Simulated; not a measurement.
# Timings for C3H8FPSi: r²SCAN, CCSD(T) and more

C3H8FPSi (SMILES FC1C[SiH](P)C1) has 14 atoms, and is taken here as neutral and with spin multiplicity 1. A run at the CCSD(T)/def2-SVP level (132 basis functions) finished in 14 s, on 4 threads of an Arm Neoverse V1. Every run below took under a minute.

Neighbour distances include: Si–P 2.27 Å, Si–C 1.91 Å, C–F 1.38 Å, C–C 1.54 Å. Single points, run with an electronic-structure code. Each run used 4 threads of an Arm Neoverse V1.

| Method | Basis | Energy (hartree) | Correlation energy (hartree) | Wall time | Notes |
| --- | --- | --- | --- | --- | --- |
| MP2 | def2-TZVPP (320 functions) | −848.49803 | −1.03361 | 6.9 s | 14 frozen orbitals |
| CCSD(T) | def2-SVP (132 functions) | −847.90039 | −0.91321 | 14 s | 14 frozen orbitals |

No cost ratio is given, since the runs differ in settings.

Another geometry was used too. Neighbour distances include: Si–P 2.24 Å, Si–C 1.92 to 1.93 Å, C–F 1.38 Å, C–C 1.53 to 1.54 Å. Single point, computed with an electronic-structure code. Settings: def2-SVP (132 functions); no search from other starts. r²SCAN-D4 took 1.9 s on 4 threads of an Arm Neoverse V1. Result: energy −849.27311 hartree.

The CCSD(T)/def2-SVP run was launched with `dft run input.yaml --threads 4 --pin off --max-ram 7830MiB --events-out events.jsonl --progress --plain --runs-dir runs`.

Times are wall-clock times, each measured once on a shared host, where other jobs can slow it. The program was a development build of December 2026, and later builds may differ in speed. Unless noted, its times include a search for a lower state from other starts. The results hold for the settings shown, and need not be converged.
